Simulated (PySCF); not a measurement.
# Timings for CH5AlF3NS: LDA, B3LYP and more

CH5AlF3NS (SMILES [NH3+][AlH2-][S]C(F)(F)F) has 12 atoms, and is taken here as neutral and with spin multiplicity 1. An NMR calculation at the B3LYP/pcSseg-1 level (158 basis functions) took 31 s in PySCF, on 1 thread of an Intel Xeon Platinum 8375C (Ice Lake). Every run below took under a minute.

Neighbour distances include: Al–S 2.29 Å, C–S 1.80 Å, Al–N 2.06 Å, C–F 1.33 to 1.36 Å. NMR calculations, run with PySCF 2.14.0 (with in-house routines). Settings: density fitting. Hardware for each run: 1 thread of an Intel Xeon Platinum 8375C (Ice Lake).
- LDA (pcSseg-1, 158 functions): 19 s; mean C shielding 28.9 ppm, mean H shielding 27.79 ppm, HOMO–LUMO gap 4.26 eV
- B97-D (pcSseg-1, 158 functions): 26 s; mean C shielding 35.5 ppm, mean H shielding 28.58 ppm, HOMO–LUMO gap 4.44 eV
- B3LYP (pcSseg-1, 158 functions): 31 s; mean C shielding 34.1 ppm, mean H shielding 28.50 ppm, HOMO–LUMO gap 5.89 eV
- CAM-B3LYP (pcSseg-1, 158 functions): 23 s; mean C shielding 38.0 ppm, mean H shielding 28.43 ppm, HOMO–LUMO gap 8.65 eV
- PBE0 (def2-SVP, 131 functions; also field gradients): 15 s; mean C shielding 55.2 ppm, mean H shielding 28.44 ppm, HOMO–LUMO gap 6.61 eV

With matching settings and hardware, B3LYP/pcSseg-1 took about 1.7 times as long as LDA/pcSseg-1. No ratio to LDA/pcSseg-1 is drawn for PBE0/def2-SVP, since the runs differ in settings.

Times are wall-clock times, each measured once on a shared host, where other jobs can slow it. Results belong to these settings; their convergence is not shown here.
